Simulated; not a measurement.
# InPHO2: results and run times by method

InPHO2 (SMILES [O]1[PH]2=[O+][In-2]12) has 5 atoms, and is taken here with a charge of −1 and with spin multiplicity 1. A run at the CCSD(T)/def2-SVPD level (110 basis functions) took 14 s, on 2 threads of an Intel Xeon Platinum 8259CL (Cascade Lake).

Neighbour distances: In–P 2.88 Å, In–O 2.20 Å, P–O 1.64 Å, P–H 1.48 Å. Single points, run with an electronic-structure code. Settings: core potential. Hardware for each run: 2 threads of an Intel Xeon Platinum 8259CL (Cascade Lake).

| Method | Basis | Energy (hartree) | Correlation energy (hartree) | HOMO–LUMO gap (eV) | Wall time | Notes |
| --- | --- | --- | --- | --- | --- | --- |
| PBE0 | def2-TZVPD (188 functions) | −682.46971 | – | 3.47 | 7.5 s | also forces |
| MP2 | def2-TZVPPD (201 functions) | −681.37159 | −0.92195 | – | 6.3 s | 11 frozen orbitals |
| CCSD(T) | def2-SVPD (110 functions) | −680.79296 | −0.65332 | – | 14 s | 11 frozen orbitals |

No ratio to PBE0/def2-TZVPD is drawn for MP2/def2-TZVPPD or CCSD(T)/def2-SVPD, since the runs differ in settings.

Another geometry was used too. Neighbour distances: In–P 2.87 Å, In–O 2.25 Å, P–O 1.59 Å, P–H 1.49 Å. Single point, computed with an electronic-structure code. Settings: def2-SVPD (110 functions); no search from other starts; core potential. r²SCAN-D4 took 3.3 s on 2 threads of an Intel Xeon Platinum 8259CL (Cascade Lake). Result: energy −682.42634 hartree, HOMO–LUMO gap 1.92 eV.

The highest filled level lies above zero in at least one run, where the extra charge is then held only by the finite basis.

The CCSD(T)/def2-SVPD run was launched with `dft run input.yaml --threads 2 --pin off --max-ram 4350MiB --events-out events.jsonl --progress --plain --runs-dir runs`.

Times are wall-clock times, each measured once on a shared host, where other jobs can slow it. The times of the program are those of a development build of December 2026. Unless noted, its times include a search for a lower state from other starts. The results hold for the settings shown, and need not be converged.
